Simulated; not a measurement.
# How long does PBE0 take for C5H8BrCuN2?

C5H8BrCuN2 has 17 atoms, and is taken here as neutral and with spin multiplicity 3, which need not be its ground state. A run at the PBE0-D4/def2-SVP level (201 basis functions) finished in 32 s, on 4 threads of an Arm Neoverse V2. Every run below took under a minute.

Neighbour distances include: Cu–Br 2.23 Å, Cu–C 1.86 Å, C–N 1.37 to 1.45 Å, C–C 1.37 Å. Single points, run with an electronic-structure code. Settings: def2-SVP (201 functions); unrestricted; no search from other starts. Each one ran with 4 threads of an Arm Neoverse V2.
- PBE-D4 (started from an earlier run): 10 s; energy −4517.69727 hartree
- r²SCAN-D4 (started from an earlier run): 26 s; energy −4518.50543 hartree
- PBE0-D4: 32 s; energy −4517.80242 hartree

No ratio to PBE-D4 is drawn for r²SCAN-D4 or PBE0-D4, because of different settings or a start from an earlier run.

The PBE0-D4 run was launched with `dft run in.yaml --threads 4 --pin off --events-out ev --progress --plain --max-ram 4787MiB`.

Times are wall-clock times, each measured once on a shared host, where other jobs can slow it. The program was a development build of December 2026, and later builds may differ in speed. Results belong to these settings; their convergence is not shown here.
